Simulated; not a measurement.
# What HF and r²SCANh cost for C6H8

C6H8 has 14 atoms, and is taken here with a charge of +1 and with spin multiplicity 2. A run at the r²SCANh-D3(BJ)-ATM/cc-pVDZ level (124 basis functions) finished in 17 s, on 4 threads of an Arm Neoverse V1.

Neighbour distances: C–C 1.31 to 1.55 Å, C–H 1.08 to 1.09 Å. Single point, run with an electronic-structure code. Settings: STO-3G (38 functions); unrestricted. HF took 0.69 s on 1 thread of an Arm Neoverse V2. Result: energy −228.82825 hartree.

Another geometry was used too. Neighbour distances: C–C 1.31 to 1.56 Å, C–H 1.03 to 1.16 Å. The geometry need not be a minimum. Single point, computed with an electronic-structure code. Settings: cc-pVDZ (124 functions); unrestricted. r²SCANh-D3(BJ)-ATM took 17 s on 4 threads of an Arm Neoverse V1. Result: energy −232.97451 hartree.

The r²SCANh-D3(BJ)-ATM/cc-pVDZ run was launched with `dft run in.yaml --threads 4 --pin off --events-out ev --progress --plain --max-ram 10444MiB`.

Times are wall-clock times, each measured once on a host shared with other jobs, which makes it rough. The times of the program are those of a development build of December 2026. Unless noted, its times include a search for a lower state from other starts. Results belong to these settings; their convergence is not shown here.
